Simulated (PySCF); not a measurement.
# How long does PBE0 take for C4H8B2SSi?

C4H8B2SSi (SMILES [SiH3]SC1=CBC=CB1) has 16 atoms, and is taken here as neutral and with spin multiplicity 1. A TDDFT calculation at the PBE0/def2-SVPD level (235 basis functions) needed 47 s in PySCF, on 1 thread of an Arm Neoverse V2. Every run below took under a minute.

Neighbour distances include: Si–S 2.16 Å, C–S 1.77 Å, C–C 1.35 Å, B–C 1.54 to 1.57 Å. TDDFT calculations with polarisability, run with PySCF 2.14.0 (with in-house routines). Settings: def2-SVPD (235 functions); density fitting. Hardware for each run: 1 thread of an Arm Neoverse V2.
- BP86 (3 singlets and 2 triplets): 41 s; lowest singlet excitation 1.94 eV, HOMO–LUMO gap 1.50 eV
- PBE0 (6 singlets and 2 triplets; also fields on a grid): 47 s; lowest singlet excitation 2.28 eV, HOMO–LUMO gap 3.19 eV

No cost ratio is given, since the runs differ in settings.

Each time is the wall time of a single run on a host shared with other jobs, which makes it rough. The results hold for the settings shown, and need not be converged.
